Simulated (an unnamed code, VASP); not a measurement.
# How long does PBE0 take for Ti3Al?

The system is a crystal of composition Ti3Al. A run at the PBE0 level (4 atoms, 6×6×2 k mesh) finished in 76 min in VASP, with 1 MPI rank on an AMD EPYC (Zen 5).

Cell: 4 atoms, space group P-6m2, edges of 2.928, 2.928 and 9.226 Å, angles of 90°, 90° and 120°, 17.12 Å³ per atom. Single points with forces and stress, run with VASP 6.6.1. Settings: a 6×6×2 k mesh; no spin polarisation.
- PBE (plane waves to 520 eV with PAW (Al, Ti_sv)): 30 s with 1 MPI rank on an Intel Xeon Platinum 8488C (Sapphire Rapids); no gap, pressure 0.2 GPa, largest force 0.058 eV/Å
- r²SCAN (plane waves to 520 eV with PAW (Al, Ti_sv)): 4.7 min with 1 MPI rank on an Intel Xeon Platinum 8259CL (Cascade Lake); no gap, pressure −0.5 GPa, largest force 0.077 eV/Å
- PBE0 (plane waves to 400 eV with PAW (Al, Ti_sv); also fields on a grid): 76 min with 1 MPI rank on an AMD EPYC (Zen 5); no gap, pressure −3.2 GPa, largest force 0.017 eV/Å
- r²SCAN0 (plane waves to 440 eV with PAW (Al, Ti_sv)): 76 min with 1 MPI rank on an AMD EPYC (Zen 5); no gap, pressure −2.9 GPa, largest force 0.015 eV/Å

No ratio to PBE is drawn for r²SCAN, PBE0 or r²SCAN0, since the runs differ in hardware and settings. The times of r²SCAN, PBE0 and r²SCAN0 include a first step with PBE, which took 51 s, 16 s and 19 s.

The starting cell is the same as above. Relaxations of cell and atoms, computed with the unnamed code. Settings: an 18×18×6 k mesh; no spin polarisation.
- PBE (plane waves to 420 eV with PAW (an earlier set)): relaxed volume 17.16 Å³/atom, no gap
- r²SCAN (plane waves to 500 eV with PAW (an earlier set); also fields on a grid): relaxed volume 17.01 Å³/atom, no gap

Each step of the PBE0 run was launched with `mpirun -np 1 vasp_std > vasp.out`.

Times are wall-clock times, each measured once on a shared host, where other jobs can slow it. Results belong to these settings; their convergence is not shown here.
